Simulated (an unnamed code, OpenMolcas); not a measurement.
# What PBE and CCSD(T) cost for C2H3F2Si

C2H3F2Si (SMILES [CH]=C[SiH](F)F) has 8 atoms, and is taken here as neutral and with spin multiplicity 4, which need not be its ground state. A run at the CCSD(T)/cc-pVDZ level (89 basis functions) needed 85 s in the unnamed code, on 1 thread of an Arm Neoverse V2.

Neighbour distances include: Si–F 1.59 Å, Si–C 1.85 Å, C–C 1.31 Å, Si–H 1.47 Å. Single points, run with the unnamed code. Settings: cc-pVDZ (89 functions); unrestricted. Hardware for each run: 1 thread of an Arm Neoverse V2.

| Method | Energy (hartree) | Correlation energy (hartree) | Wall time | Notes |
| --- | --- | --- | --- | --- |
| PBE | −566.59596 | – | 9.0 s |  |
| SVWN5 | −563.87238 | – | 5.4 s |  |
| r²SCAN | −566.90548 | – | 22 s |  |
| HF | −565.22037 | – | 3.6 s |  |
| B3LYP | −567.06472 | – | 12 s |  |
| ωB97M-V | −566.94289 | – | 1.8 min |  |
| ωB97X | −566.97661 | – | 50 s |  |
| MP2 | −565.87127 | −0.65090 | 3.9 s | 9 frozen orbitals |
| CCSD(T) | −565.92593 | −0.70555 | 85 s | 9 frozen orbitals |

No ratio to PBE is drawn for the higher levels, because of different settings or searches for a lower state. MP2 gives 92 % of the correlation energy of CCSD(T).

The geometry is the same as above. Single points, computed with OpenMolcas 26.06. Settings: cc-pVDZ (89 functions); unrestricted. Hardware for each run: 1 thread of an Arm Neoverse V1.

| Method | Energy (hartree) | Dipole (D) |
| --- | --- | --- |
| PBE | −566.59596 | 1.26 |
| r²SCAN | −566.90550 | 1.42 |
| HF | −565.22037 | 1.96 |
| PBE0 | −566.64626 | 1.52 |

The CCSD(T) run was launched with `dft run in.yaml --threads 1 --pin off --max-ram 3480MiB --events-out events.jsonl --progress --plain --runs-dir runs`.

Each time is the wall time of a single run on a shared host, where other jobs can slow it. The times of the unnamed code are those of a development build of December 2026. Unless noted, its times include a search for a lower state from other starts. Results belong to these settings; their convergence is not shown here.
